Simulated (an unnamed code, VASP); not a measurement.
# What PBE and r²SCAN cost for Lu2AsP

The system is a crystal of composition Lu2AsP. A run at the r²SCAN level (4 atoms, 6×6×6 k mesh) finished in 29 min in VASP, with 1 MPI rank on an Intel Xeon Platinum 8259CL (Cascade Lake).

Cell: 4 atoms, space group R-3m, edges of 6.856 Å, angles of 33.6°, 21.93 Å³ per atom. Single points with forces and stress, run with VASP 6.6.1. Settings: no spin polarisation.
- LDA (plane waves to 600 eV with PAW (As, Lu, P); 6×6×6 mesh): 6.2 min with 1 MPI rank on an Intel Xeon; no gap, pressure −5.2 GPa, largest force 0.055 eV/Å
- PBE (plane waves to 600 eV with PAW (As, Lu, P); 6×6×6 mesh): 5.0 min with 1 MPI rank on an Intel Xeon; no gap, pressure 0.9 GPa, largest force 0.101 eV/Å
- r²SCAN (plane waves to 560 eV with PAW (As_d, Lu, P); 6×6×6 mesh; also fields on a grid): 29 min with 1 MPI rank on an Intel Xeon Platinum 8259CL (Cascade Lake); no gap, pressure 0.5 GPa, largest force 0.000 eV/Å
- r²SCAN (plane waves to 520 eV with PAW (As, Lu, P); 8×8×8 mesh): 44 min with 1 MPI rank on an AMD EPYC (Zen 5); no gap, pressure 0.5 GPa, largest force 0.005 eV/Å

No ratio to PBE is drawn for r²SCAN (6×6×6 mesh) or r²SCAN (8×8×8 mesh), since the runs differ in hardware and settings. The times of r²SCAN (6×6×6 mesh) and r²SCAN (8×8×8 mesh) include a first step with PBE, which took 6.0 min and 8.1 min.

Starting cell: 4 atoms, space group R-3m, edges of 6.875 Å, angles of 33.5°, 22.09 Å³ per atom. Relaxation of cell and atoms, computed with the unnamed code. Settings: plane waves to 500 eV with PAW; an 8×8×8 k mesh; no spin polarisation; r²SCAN. Result: relaxed volume 21.93 Å³/atom, no gap.

Each step of the r²SCAN (VASP, 6×6×6 mesh) run was launched with `mpirun -np 1 vasp_std > vasp.out`.

Times are wall-clock times, each measured once on a host shared with other jobs, which makes it rough. The results hold for the settings shown, and need not be converged.
